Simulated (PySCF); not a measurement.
# What PBE0 and B3LYP cost for CH6ClFSi2

CH6ClFSi2 (SMILES F[SiH]([SiH3])CCl) has 11 atoms, and is taken here as neutral and with spin multiplicity 1. A TDDFT calculation at the B3LYP/def2-SVPD level (166 basis functions) needed 28 s in PySCF, on 1 thread of an Arm Neoverse N1. Every run below took under a minute.

Neighbour distances include: Si–Si 2.31 Å, Si–F 1.63 Å, C–Cl 1.79 Å, Si–C 1.92 Å. TDDFT calculation with polarisability, run with PySCF 2.14.0 (with in-house routines). Settings: def2-SVPD (166 functions); density fitting. B3LYP (8 singlets and 3 triplets) took 28 s on 1 thread of an Arm Neoverse N1. Result: lowest singlet excitation 6.04 eV, HOMO–LUMO gap 7.05 eV.

The geometry is the same as above. NMR calculation with field gradients, computed with PySCF 2.14.0 (with in-house routines). Settings: pcSseg-1 (136 functions); density fitting. PBE0 took 20 s on 1 thread of an Arm Neoverse N1. Result: mean C shielding 153.6 ppm, mean H shielding 27.90 ppm, HOMO–LUMO gap 7.56 eV.

Times are wall-clock times, each measured once on a host shared with other jobs, which makes it rough. Results belong to these settings; their convergence is not shown here.
